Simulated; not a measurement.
C2H4O: results and run times by method

C2H4O (SMILES [CH2-][CH]O) has 7 atoms, and is taken here with a charge of −1 and with spin multiplicity 2. A run at the CCSD(T)/def2-SVPD level (95 basis functions) took 40 s, on 2 threads of an Intel Xeon at 2.5 GHz (Skylake/Cascade Lake).

Neighbour distances: C–O 1.38 Å, C–C 1.39 Å, O–H 1.03 Å, C–H 1.09 to 1.10 Å. Single points, run with an electronic-structure code. Settings: unrestricted. Hardware for each run: 2 threads of an Intel Xeon at 2.5 GHz (Skylake/Cascade Lake).

Method   Basis                        Energy (hartree)  Correlation energy (hartree)  Wall time  Notes
MP2      def2-TZVPPD (182 functions)  −153.45393        −0.57928                      73 s       3 frozen orbitals
CCSD(T)  def2-SVPD (95 functions)     −153.23509        −0.55135                      40 s       3 frozen orbitals

No cost ratio is given, since the runs differ in settings. ⟨S²⟩ of the unrestricted determinant reaches 0.96, against 0.75 for a pure spin state.

Another geometry was used too. Neighbour distances: C–O 1.50 Å, C–C 1.42 Å, O–H 0.96 Å, C–H 1.09 to 1.10 Å. Single point, run with an electronic-structure code. Settings: def2-SVPD (95 functions); unrestricted; no search from other starts. r²SCAN-D4 took 6.4 s on 2 threads of an Intel Xeon at 2.5 GHz (Skylake/Cascade Lake). Result: energy −153.54539 hartree.

The CCSD(T)/def2-SVPD run was launched with:
    dft run input.yaml --threads 2 --pin off --max-ram 4350MiB --events-out events.jsonl --progress --plain --runs-dir runs

Each time is the wall time of a single run on a shared host, where other jobs can slow it. The program was a development build of December 2026, and later builds may differ in speed. Unless noted, its times include a search for a lower state from other starts. Results belong to these settings; their convergence is not shown here.
